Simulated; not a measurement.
# Timings for CH5AlN: HF and r²SCAN

CH5AlN (SMILES C[NH][AlH+]) has 8 atoms, and is taken here with a charge of +1 and with spin multiplicity 1. A run at the r²SCAN-D4/def2-SVP level (71 basis functions) finished in 3.6 s, on 1 thread of an AMD EPYC (Zen 3).

Neighbour distances include: Al–N 1.75 Å, C–N 1.50 Å, Al–H 1.53 Å, N–H 1.03 Å. Single points, computed with an electronic-structure code. Each one ran with 1 thread of an AMD EPYC (Zen 3).
- r²SCAN-D4 (def2-SVP, 71 functions; no search from other starts): 3.6 s; energy −337.77915 hartree, HOMO–LUMO gap 4.05 eV
- HF (STO-3G, 24 functions): 0.33 s; energy −332.92068 hartree

No cost ratio is given, since the runs differ in settings.

The r²SCAN-D4/def2-SVP run was launched with `dft run input.yaml --threads 1 --pin off --max-ram 2610MiB --events-out events.jsonl --progress --plain --runs-dir runs`.

Each time is the wall time of a single run on a shared host, where other jobs can slow it. The times of the program are those of a development build of December 2026. Unless noted, its times include a search for a lower state from other starts. The results hold for the settings shown, and need not be converged.
